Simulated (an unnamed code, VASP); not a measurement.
# The cost of calculations on Si25O47

The system is a supercell of composition Si25O47 with a charge of −2 per cell. A run at the HSE06 level (72 atoms, 1×1×1 shifted k mesh) finished in 18 s in the unnamed code, on one NVIDIA GB300 GPU and 8 threads of an Arm Neoverse V2.

Cell: 72 atoms, edges of 9.902, 9.902 and 10.886 Å, angles of 90°, 90° and 120°, 12.84 Å³ per atom. Single point with forces, populations and analysis of states, computed with the unnamed code. Settings: plane waves to 420 eV with PAW; a 1×1×1 shifted k mesh; no spin polarisation; symmetry off. HSE06 took 18 s on one NVIDIA GB300 GPU and 8 threads of an Arm Neoverse V2. Result: gap 3.36 eV, largest force 0.370 eV/Å.

The cell is the same as above. Single point with forces and stress, run with VASP 6.6.1. Settings: plane waves to 520 eV with PAW (O, Si); a 1×1×1 shifted k mesh; no spin polarisation; symmetry off; PBEsol with 1 MPI rank on an AMD EPYC 7R43 (Zen 3). Result: largest force 0.084 eV/Å.

A busy host probably lengthened the run of PBEsol.

The HSE06 run was launched with `dft run in.yaml --threads 8 --pin off --max-ram 118750MiB --runs-dir r --events-out ev --progress --plain --backend cuda --devices 0,`.

Each time is the wall time of a single run on a host shared with other jobs, which makes it rough. Other jobs may have used the GPU too. The unnamed code was a development build of December 2026, and later builds may differ in speed. Gaps lie between the cell's highest filled and lowest empty level on the k mesh. The 1×1×1 mesh is coarse, and a denser one would cost more. Results belong to these settings; their convergence is not shown here.
